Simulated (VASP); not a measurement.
# The cost of calculations on Rb3ZnH5

The system is a crystal of composition Rb3ZnH5. A run at the r²SCAN level (18 atoms, 5×5×5 k mesh) needed 51 min in VASP, with 1 MPI rank on an Intel Xeon Platinum 8375C (Ice Lake).

Cell: 18 atoms, space group I4/mcm, edges of 8.029 Å, angles of 121.5°, 121.5° and 87.4°, 19.85 Å³ per atom. Single points with forces, stress and field gradients, run with VASP 6.6.1. Settings: a 5×5×5 k mesh; no spin polarisation. Each one ran with 1 MPI rank on an Intel Xeon Platinum 8375C (Ice Lake).

| Method | Basis | Gap (eV) | Pressure (GPa) | Largest force (eV/Å) | Wall time |
| --- | --- | --- | --- | --- | --- |
| PBE | PAW (H, Rb_sv, Zn), 400 eV | 3.36 | 0.5 | 0.128 | 9.4 min |
| r²SCAN | PAW (H, Rb_sv, Zn), 520 eV | 3.81 | 0.0 | 0.018 | 51 min |

No ratio is drawn from the two times, since the runs differ in settings. The time of r²SCAN includes a first step with PBE, which took 11 min.

Each step of the r²SCAN run was launched with `mpirun -np 1 vasp_std > vasp.out`.

Each time is the wall time of a single run on a host shared with other jobs, which makes it rough. Gaps are read on the k mesh, which can miss the band edges. Results belong to these settings; their convergence is not shown here.
